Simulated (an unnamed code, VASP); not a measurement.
# How long does r²SCAN take for RbMg3?

The system is a crystal of composition RbMg3. A run at the r²SCAN level (4 atoms, 8×8×8 k mesh) finished in 3.4 min in VASP, with 1 MPI rank on an Intel Xeon.

Starting cell: 4 atoms, space group Pm-3m, edges of 4.400 Å, angles of 90°, 21.29 Å³ per atom. Relaxation of cell and atoms, computed with the unnamed code. Settings: plane waves to 420 eV with PAW; a 4×4×4 k mesh; no spin polarisation; PBE. Result: relaxed volume 34.10 Å³/atom, no gap.

Another cell: 4 atoms, space group Pm-3m, edges of 5.186 Å, angles of 90°, 34.88 Å³ per atom. Single point, run with VASP 6.6.1. Settings: plane waves to 520 eV with PAW (Mg, Rb_sv); an 8×8×8 k mesh; no spin polarisation. r²SCAN took 3.4 min with 1 MPI rank on an Intel Xeon. Result: no gap, pressure −0.1 GPa.

The time of r²SCAN includes a first step with PBE, which took 43 s.

Each step of the r²SCAN run was launched with `mpirun -np 1 vasp_std > vasp.out`.

Each time is the wall time of a single run on a shared host, where other jobs can slow it. Results belong to these settings; their convergence is not shown here.
